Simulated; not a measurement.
# Timings for CH6GeN: PBE, CCSD(T) and more

CH6GeN has 9 atoms, and is taken here as neutral and with spin multiplicity 2. A run at the CCSD(T)/def2-TZVPP level (194 basis functions) took 27 s, on 8 threads of an Intel Xeon 6975P-C (Granite Rapids).

Neighbour distances: C–N 1.26 Å, Ge–H 1.54 to 1.55 Å, N–H 1.02 Å, C–H 1.09 Å. No bond of normal length joins CH3N and GeH3, which come within 3.01 Å. Single points, run with an electronic-structure code. Settings: unrestricted. Hardware for each run: 8 threads of an Intel Xeon 6975P-C (Granite Rapids).

| Method | Basis | Energy (hartree) | Correlation energy (hartree) | Wall time | Notes |
| --- | --- | --- | --- | --- | --- |
| BLYP-D4 | def2-TZVPP (194 functions) | −2173.44367 | – | 0.85 s |  |
| PBE-D4 | def2-TZVPP (194 functions) | −2172.97644 | – | 0.70 s |  |
| B97M-V | def2-TZVPP (194 functions) | −2173.01937 | – | 2.2 s |  |
| r²SCAN-D4 | def2-TZVPP (194 functions) | −2173.34889 | – | 1.4 s |  |
| HF | STO-3G (34 functions) | −2146.26342 | – | 0.15 s |  |
| B3LYP-D4 | def2-TZVPP (194 functions) | −2173.48145 | – | 1.1 s |  |
| PBE0-D4 | def2-TZVPP (194 functions) | −2173.03865 | – | 1.2 s |  |
| ωB97M-V | def2-TZVPP (194 functions) | −2173.24318 | – | 2.4 s |  |
| B2PLYP | def2-TZVPP (194 functions) | −2172.96262 | – | 1.6 s | 11 frozen orbitals |
| MP2 | def2-QZVPP (383 functions) | −2172.09791 | −0.91137 | 9.0 s | 11 frozen orbitals |
| RPA@PBE | def2-TZVPP (194 functions) | −2172.13424 | −1.04518 | 1.6 s | 11 frozen orbitals |
| CCSD(T) | def2-TZVPP (194 functions) | −2171.82212 | −0.68244 | 27 s | 11 frozen orbitals |

No ratio to PBE-D4/def2-TZVPP is drawn for the higher levels, because of different settings or searches for a lower state. ⟨S²⟩ of the unrestricted determinant reaches 0.99, against 0.75 for a pure spin state.

The CCSD(T)/def2-TZVPP run was launched with `dft run in.yaml --threads 8 --pin off --events-out ev --progress --plain --max-ram 19148MiB`.

Times are wall-clock times, each measured once on a shared host, where other jobs can slow it. The times of the program are those of a development build of December 2026. Unless noted, its times include a search for a lower state from other starts. The results hold for the settings shown, and need not be converged.
